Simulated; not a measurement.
# How long does CCSD(T) take for CH4Si2?

CH4Si2 (SMILES C[SiH-]#[Si]) has 7 atoms, and is taken here with a charge of −1 and with spin multiplicity 2. A run at the CCSD(T)/def2-SVPD level (100 basis functions) finished in 12 s, on 2 threads of an Arm Neoverse V2.

Neighbour distances: Si–Si 2.19 Å, Si–C 1.93 Å, Si–H 1.53 Å, C–H 1.10 Å. Single points, run with an electronic-structure code. Settings: unrestricted. Each run used 2 threads of an Arm Neoverse V2.
- PBE0 (def2-TZVPD, 159 functions; also forces): 6.3 s; energy −619.19742 hartree
- MP2 (def2-TZVPPD, 201 functions; 11 frozen orbitals): 9.6 s; energy −618.43220 hartree, correlation energy −0.39451 hartree
- CCSD(T) (def2-SVPD, 100 functions; 11 frozen orbitals): 12 s; energy −618.19800 hartree, correlation energy −0.40319 hartree

No ratio to PBE0/def2-TZVPD is drawn for MP2/def2-TZVPPD or CCSD(T)/def2-SVPD, since the runs differ in settings. ⟨S²⟩ of the unrestricted determinant reaches 1.21, against 0.75 for a pure spin state. The T1 diagnostic reaches 0.051, so coupled cluster is less dependable here than usual.

Another geometry was used too. Neighbour distances: Si–Si 2.11 Å, Si–C 1.90 Å, Si–H 1.51 Å, C–H 1.09 to 1.10 Å. Single point, computed with an electronic-structure code. Settings: def2-SVPD (100 functions); unrestricted; no search from other starts. r²SCAN-D4 took 3.3 s on 2 threads of an Arm Neoverse V2. Result: energy −619.16937 hartree.

The CCSD(T)/def2-SVPD run was launched with `dft run input.yaml --threads 2 --pin off --max-ram 4350MiB --events-out events.jsonl --progress --plain --runs-dir runs`.

Times are wall-clock times, each measured once on a shared host, where other jobs can slow it. The times of the program are those of a development build of December 2026. Unless noted, its times include a search for a lower state from other starts. Results belong to these settings; their convergence is not shown here.
